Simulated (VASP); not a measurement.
# Hg3Cd: results and run times by method

The system is a crystal of composition Hg3Cd. A run at the r²SCAN level (4 atoms, 6×6×6 k mesh) needed 2.8 min in VASP, with 1 MPI rank on an Intel Xeon.

Cell: 4 atoms, space group Fm-3m, edges of 5.194 Å, angles of 60°, 24.77 Å³ per atom. Single points, computed with VASP 6.6.1. Settings: no spin polarisation.
- LDA (plane waves to 500 eV with PAW (Cd, Hg); 5×5×5 mesh): 22 s with 1 MPI rank on an Intel Xeon (Emerald Rapids); no gap, pressure −3.8 GPa
- PBEsol (plane waves to 500 eV with PAW (Cd, Hg); 7×7×7 mesh): 46 s with 1 MPI rank on an Intel Xeon; no gap, pressure −2.3 GPa
- r²SCAN (plane waves to 550 eV with PAW (Cd, Hg); 6×6×6 mesh): 2.8 min with 1 MPI rank on an Intel Xeon; no gap, pressure 1.1 GPa

No ratio to LDA is drawn for r²SCAN, since the runs differ in hardware and settings. The time of r²SCAN includes a first step with PBE, which took 42 s.

Each step of the r²SCAN run was launched with `mpirun -np 1 vasp_std > vasp.out`.

Each time is the wall time of a single run on a host shared with other jobs, which makes it rough. The results hold for the settings shown, and need not be converged.
